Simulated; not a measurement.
# How long does CCSD(T) take for CH8GaSbSi?

CH8GaSbSi (SMILES [CH3][GaH][SiH2][SbH2]) has 12 atoms, and is taken here as neutral and with spin multiplicity 1. A run at the CCSD(T)/def2-SVP level (130 basis functions) needed 23 s, on 2 threads of an Intel Xeon Platinum 8259CL (Cascade Lake). Every run below took under a minute.

Neighbour distances include: Si–Sb 2.67 Å, Ga–Si 2.40 Å, Ga–C 2.00 Å, Sb–H 1.74 to 1.76 Å. Single points, computed with an electronic-structure code. Settings: core potential. Hardware for each run: 2 threads of an Intel Xeon Platinum 8259CL (Cascade Lake).
- PBE0 (def2-SVPD, 178 functions; also forces): 9.6 s; energy −2496.71631 hartree, HOMO–LUMO gap 5.17 eV, dipole 0.50 D
- MP2 (def2-TZVPP, 283 functions; 19 frozen orbitals): 13 s; energy −2494.87659 hartree, correlation energy −0.90029 hartree
- CCSD(T) (def2-SVP, 130 functions; 19 frozen orbitals): 23 s; energy −2494.23821 hartree, correlation energy −0.66518 hartree

No ratio to PBE0/def2-SVPD is drawn for MP2/def2-TZVPP or CCSD(T)/def2-SVP, since the runs differ in settings.

Another geometry was used too. Neighbour distances include: Si–Sb 2.59 Å, Ga–Si 2.39 Å, Ga–C 2.04 Å, Sb–H 1.70 to 1.78 Å. Single point, run with an electronic-structure code. Settings: def2-SVP (130 functions); no search from other starts; core potential. r²SCAN-D4 took 2.4 s on 2 threads of an Intel Xeon Platinum 8259CL (Cascade Lake). Result: energy −2497.16119 hartree.

The CCSD(T)/def2-SVP run was launched with `dft run input.yaml --threads 2 --pin off --max-ram 4350MiB --events-out events.jsonl --progress --plain --runs-dir runs`.

Times are wall-clock times, each measured once on a host shared with other jobs, which makes it rough. The program was a development build of December 2026, and later builds may differ in speed. Unless noted, its times include a search for a lower state from other starts. The results hold for the settings shown, and need not be converged.
